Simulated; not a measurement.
# Timings for Zr7AsO16: PBE, HSE06 and more

The system is a supercell of composition Zr7AsO16 with a charge of +1 per cell. A run at the HSE06 level (24 atoms, 1×1×1 shifted k mesh) finished in 11 s, on 8 threads of an Intel Xeon Platinum 8488C (Sapphire Rapids), building on an earlier run. Every run below took under a minute.

Cell: 24 atoms, edges of 7.358 Å, angles of 121°, 121° and 88.2°, 11.55 Å³ per atom. Single points with forces, computed with an electronic-structure code. Settings: a 1×1×1 shifted k mesh; no spin polarisation. Each one ran with 8 threads of an Intel Xeon Platinum 8488C (Sapphire Rapids).
- PBE (plane waves to 550 eV with PAW (an earlier set)): 2.2 s; gap 3.99 eV, largest force 0.002 eV/Å
- r²SCAN (plane waves to 500 eV with PAW (an earlier set)): 2.7 s; gap 4.53 eV, largest force 0.581 eV/Å
- HSE06 (plane waves to 420 eV with PAW (an earlier set); started from an earlier run; also populations and analysis of states): 11 s; gap 5.73 eV, largest force 0.739 eV/Å

No ratio to PBE is drawn for r²SCAN or HSE06, since the runs differ in settings.

The HSE06 run was launched with `dft run input.yaml --threads 8 --pin off --max-ram 18841MiB --backend cpu --events-out ev --progress --plain --runs-dir out`.

Times are wall-clock times, each measured once on a host shared with other jobs, which makes it rough. The program was a development build of December 2026, and later builds may differ in speed. Gaps lie between the cell's highest filled and lowest empty level on the k mesh. The 1×1×1 mesh is coarse, and a denser one would cost more. Results belong to these settings; their convergence is not shown here.
